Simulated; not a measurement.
# The cost of calculations on AlSi2H6OCl

AlSi2H6OCl (SMILES O[SiH]([SiH3])[AlH][Cl]) has 11 atoms, and is taken here as neutral and with spin multiplicity 1. A run at the CCSD(T)/def2-TZVPP level (283 basis functions) needed 5.5 min, on 4 threads of an Arm Neoverse N1. Every run below took under ten minutes.

Neighbour distances include: Al–Cl 2.12 Å, Si–Si 2.34 Å, Al–Si 2.45 Å, Si–O 1.66 Å. Single points, run with an electronic-structure code. Each one ran with 4 threads of an Arm Neoverse N1.

| Method | Basis | Energy (hartree) | Correlation energy (hartree) | HOMO–LUMO gap (eV) | Dipole (D) | Wall time | Notes |
| --- | --- | --- | --- | --- | --- | --- | --- |
| LDA | def2-TZVPP (283 functions) | −1355.18015 | – | 3.39 | – | 2.7 s |  |
| revPBE-D4 | def2-TZVPP (283 functions) | −1360.36138 | – | 3.58 | – | 4.4 s |  |
| B97M-V | def2-TZVPP (283 functions) | −1360.27882 | – | 3.89 | – | 21 s |  |
| r²SCAN-D4 | def2-TZVPP (283 functions) | −1360.47673 | – | 3.95 | 0.86 | 11 s | also forces |
| BHLYP-D4 | def2-TZVPP (283 functions) | −1360.60300 | – | 7.08 | – | 8.0 s |  |
| HSE06-D4 | def2-TZVPP (283 functions) | −1360.00710 | – | 4.56 | – | 8.5 s |  |
| PBE0-D4 | def2-TZVPP (283 functions) | −1360.03834 | – | 5.31 | – | 8.0 s |  |
| B2PLYP | def2-TZVPP (283 functions) | −1360.08104 | – | – | – | 13 s | 21 frozen orbitals |
| MP2 | def2-QZVPP (517 functions) | −1358.68057 | −0.81468 | – | – | 45 s | 21 frozen orbitals |
| RPA@PBE | def2-TZVPP (283 functions) | −1359.06935 | −1.31803 | – | – | 11 s | 21 frozen orbitals |
| CCSD(T) | def2-TZVPP (283 functions) | −1358.67222 | −0.84769 | – | – | 5.5 min | 21 frozen orbitals |

With matching settings and hardware, B2PLYP/def2-TZVPP took about 4.7 times as long as LDA/def2-TZVPP, RPA@PBE/def2-TZVPP about 4.0 times and CCSD(T)/def2-TZVPP about 120 times. No ratio to LDA/def2-TZVPP is drawn for r²SCAN-D4/def2-TZVPP or MP2/def2-QZVPP, since the runs differ in settings.

Times are wall-clock times, each measured once on a host shared with other jobs, which makes it rough. The times of the program are those of a development build of December 2026. Unless noted, its times include a search for a lower state from other starts. The results hold for the settings shown, and need not be converged.
